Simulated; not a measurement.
# The cost of calculations on CaS2

The system is a crystal of composition CaS2. A relaxation of cell and atoms at the r²SCAN level (6 atoms, 6×6×8 k mesh) needed 9.4 min, on 1 thread of an Arm Neoverse V1. Every run below took under ten minutes.

Starting cell: 6 atoms, space group Pnnm, edges of 6.317, 6.558 and 4.197 Å, angles of 90°, 28.98 Å³ per atom. Relaxation of cell and atoms, computed with an electronic-structure code. Settings: plane waves to 500 eV with PAW; a 6×6×8 k mesh; no spin polarisation. r²SCAN took 9.4 min on 1 thread of an Arm Neoverse V1. Result: relaxed volume 24.92 Å³/atom, gap 2.48 eV.

Starting cell: 6 atoms, space group Pnnm, edges of 6.087, 6.373 and 4.090 Å, angles of 90°, 26.44 Å³ per atom. Relaxation of cell and atoms, computed with an electronic-structure code. Further output: fields on a grid. Settings: plane waves to 420 eV with PAW; a 6×6×10 k mesh; no spin polarisation. LDA took 6.1 min on 1 thread of an Arm Neoverse V1. Result: relaxed volume 23.26 Å³/atom, gap 1.87 eV.

The r²SCAN run was launched with `dft run input.yaml --threads 1 --pin off --max-ram 2560MiB --backend cpu --events-out ev --progress --plain --runs-dir out`.

Each time is the wall time of a single run on a host shared with other jobs, which makes it rough. The program was a development build of December 2026, and later builds may differ in speed. Gaps are read on the k mesh, which can miss the band edges. Results belong to these settings; their convergence is not shown here.
